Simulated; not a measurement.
Timings for C6CrO6: PBE, CCSD(T) and more

C6CrO6 has 13 atoms, and is taken here with a charge of +1 and with spin multiplicity 2. A run at the CCSD(T)/def2-SVP level (181 basis functions) took 19 s, on one NVIDIA H100 GPU and 4 threads of an AMD EPYC 7R13 (Zen 3). Every run below took under a minute.

Neighbour distances: Cr–C 1.96 Å, C–O 1.13 Å. Single points, computed with an electronic-structure code. Settings: unrestricted. Each one ran with one NVIDIA H100 GPU and 4 threads of an AMD EPYC 7R13 (Zen 3).

Method     Basis                     Energy (hartree)  Wall time  Notes
LDA        def2-TZVPP                −1717.11236       11 s       also forces
PBE-D4     def2-TZVPP                −1723.66301       13 s       also forces
B97M-V     def2-TZVPP                −1724.19709       13 s       also forces
r²SCAN-D4  def2-TZVPP                −1724.22220       14 s       also forces
B3LYP-D4   def2-TZVPP                −1724.59977       12 s       also forces
PBE0-D4    def2-TZVPP                −1723.59377       12 s       also forces
ωB97M-V    def2-TZVPP                −1724.33786       27 s       also forces
B2PLYP     def2-TZVPP                −1723.95083       14 s
MP2        def2-TZVPP                −1722.50059       13 s
CCSD(T)    def2-SVP (181 functions)  −1721.04895       19 s

No ratio to PBE-D4/def2-TZVPP is drawn for the higher levels, because of different settings or searches for a lower state. ⟨S²⟩ of the unrestricted determinant reaches 1.09, against 0.75 for a pure spin state.

Times are wall-clock times, each measured once on a host shared with other jobs, which makes it rough. Other jobs may have used the GPU too. The times of the program are those of a development build of December 2026. Unless noted, its times include a search for a lower state from other starts. Results belong to these settings; their convergence is not shown here.
